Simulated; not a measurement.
# Timings for CH3BOSi: PBE, CCSD(T) and more

CH3BOSi has 7 atoms, and is taken here as neutral and with spin multiplicity 1. A run at the CCSD(T)/def2-TZVPP level (177 basis functions) needed 31 s, on 2 threads of an Arm Neoverse V1.

Neighbour distances include: Si–O 1.79 Å, C–O 1.36 Å, B–C 1.31 Å, Si–H 1.51 Å. Single points, computed with an electronic-structure code. Settings: def2-TZVPP (177 functions). Hardware for each run: 2 threads of an Arm Neoverse V1.

| Method | Energy (hartree) | Correlation energy (hartree) | HOMO–LUMO gap (eV) | Wall time | Notes |
| --- | --- | --- | --- | --- | --- |
| PBE-D4 | −429.01526 | – | – | 2.5 s |  |
| r²SCAN-D4 | −429.21526 | – | – | 5.5 s |  |
| B3LYP-D4 | −429.36388 | – | – | 2.5 s |  |
| PBE0-D4 | −429.03517 | – | 2.11 | 2.3 s |  |
| ωB97M-V | −429.25127 | – | – | 8.0 s |  |
| CCSD(T) | −428.58590 | −0.65936 | – | 31 s | 8 frozen orbitals |

At the same numerical settings on the same kind of machine, r²SCAN-D4 took about 2.2 times as long as PBE-D4, ωB97M-V about 3.2 times and CCSD(T) about 12 times.

The CCSD(T) run was launched with `dft run in.yaml --threads 2 --pin off --events-out ev --progress --plain --max-ram 4352MiB`.

Each time is the wall time of a single run on a shared host, where other jobs can slow it. The times of the program are those of a development build of December 2026. Unless noted, its times include a search for a lower state from other starts. Results belong to these settings; their convergence is not shown here.
